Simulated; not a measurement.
# What BLYP and CCSD(T) cost for C8H14HfO3

C8H14HfO3 (SMILES CC[C]12[CH]3[CH]4[CH]5[CH]1[Hf]4532([OH])([OH])[O]C) has 26 atoms, and is taken here as neutral and with spin multiplicity 1. A run at the CCSD(T)/def2-TZVPP level (593 basis functions) took 97 s, on one NVIDIA H100 GPU and 11 threads of an AMD EPYC 7R13 (Zen 3). Every run below took under five minutes.

Neighbour distances include: Hf–O 1.93 to 1.98 Å, Hf–C 2.52 to 2.56 Å, C–O 1.38 Å, C–C 1.41 to 1.52 Å. Single points, run with an electronic-structure code. Settings: core potential. Hardware for each run: one NVIDIA H100 GPU and 11 threads of an AMD EPYC 7R13 (Zen 3).

| Method | Basis | Energy (hartree) | Correlation energy (hartree) | HOMO–LUMO gap (eV) | Dipole (D) | Wall time | Notes |
| --- | --- | --- | --- | --- | --- | --- | --- |
| BLYP-D4 | def2-TZVPP (593 functions) | −587.23983 | – | 5.03 | – | 3.0 s |  |
| revPBE-D4 | def2-TZVPP (593 functions) | −587.35946 | – | 5.13 | – | 2.8 s |  |
| B97M-V | def2-TZVPP (593 functions) | −587.37980 | – | 5.52 | – | 4.2 s |  |
| r²SCAN-D4 | def2-TZVPP (593 functions) | −587.15616 | – | 5.48 | 0.58 | 3.9 s | also forces |
| CAM-B3LYP-D4 | def2-TZVPP (593 functions) | −587.14472 | – | 8.85 | – | 3.1 s |  |
| HSE06-D4 | def2-TZVPP (593 functions) | −586.77366 | – | 6.26 | – | 3.9 s |  |
| PBE0-D4 | def2-TZVPP (593 functions) | −586.80535 | – | 7.00 | – | 3.0 s |  |
| PBE-QIDH | def2-TZVPP (593 functions) | −586.64062 | – | – | – | 3.8 s | 11 frozen orbitals |
| MP2 | def2-QZVPP (1128 functions) | −586.21279 | −2.58946 | – | – | 7.5 s | 11 frozen orbitals |
| RPA@PBE | def2-TZVPP (593 functions) | −587.19995 | −3.73817 | – | – | 7.0 s | 11 frozen orbitals |
| CCSD(T) | def2-TZVPP (593 functions) | −586.14545 | −2.54661 | – | – | 97 s | 11 frozen orbitals |

No ratio to BLYP-D4/def2-TZVPP is drawn for the higher levels, because of different settings or a GPU on a shared host.

The CCSD(T)/def2-TZVPP run was launched with `dft run in.yaml --threads 11 --pin off --events-out ev --progress --plain --max-ram 110592MiB --backend cuda --devices 0, --max-vram 75GiB`.

Times are wall-clock times, each measured once on a shared host, where other jobs can slow it. The program was a development build of December 2026, and later builds may differ in speed. Unless noted, its times include a search for a lower state from other starts. The results hold for the settings shown, and need not be converged.
